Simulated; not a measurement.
# How long does CCSD(T) take for CH4Ga2?

CH4Ga2 (SMILES [Ga][CH2][GaH2]) has 7 atoms, and is taken here as neutral and with spin multiplicity 1. A run at the CCSD(T)/def2-TZVP level (151 basis functions) took 14 s, on 2 threads of an Intel Xeon 6975P-C (Granite Rapids). Every run below took under a minute.

Neighbour distances: Ga–C 1.95 to 2.06 Å, Ga–H 1.59 Å, C–H 1.12 Å. Single points, computed with an electronic-structure code. Each one ran with 2 threads of an Intel Xeon 6975P-C (Granite Rapids).
- PBE0 (def2-TZVPD, 181 functions; also forces): 4.2 s; energy −3889.64392 hartree, HOMO–LUMO gap 4.21 eV, dipole 1.17 D
- CCSD(T) (def2-TZVP, 151 functions; 19 frozen orbitals): 14 s; energy −3887.32173 hartree, correlation energy −0.64386 hartree

No ratio is drawn from the two times, since the runs differ in settings.

Another geometry was used too. Neighbour distances: Ga–C 2.02 to 2.17 Å, Ga–H 1.60 to 1.61 Å, C–H 1.11 Å. Single point, run with an electronic-structure code. Settings: def2-SVP (98 functions); no search from other starts. r²SCAN-D4 took 1.3 s on 2 threads of an Intel Xeon 6975P-C (Granite Rapids). Result: energy −3889.60711 hartree, HOMO–LUMO gap 3.10 eV.

The CCSD(T)/def2-TZVP run was launched with `dft run input.yaml --threads 2 --pin off --max-ram 4350MiB --events-out events.jsonl --progress --plain --runs-dir runs`.

Each time is the wall time of a single run on a shared host, where other jobs can slow it. The program was a development build of December 2026, and later builds may differ in speed. Unless noted, its times include a search for a lower state from other starts. The results hold for the settings shown, and need not be converged.
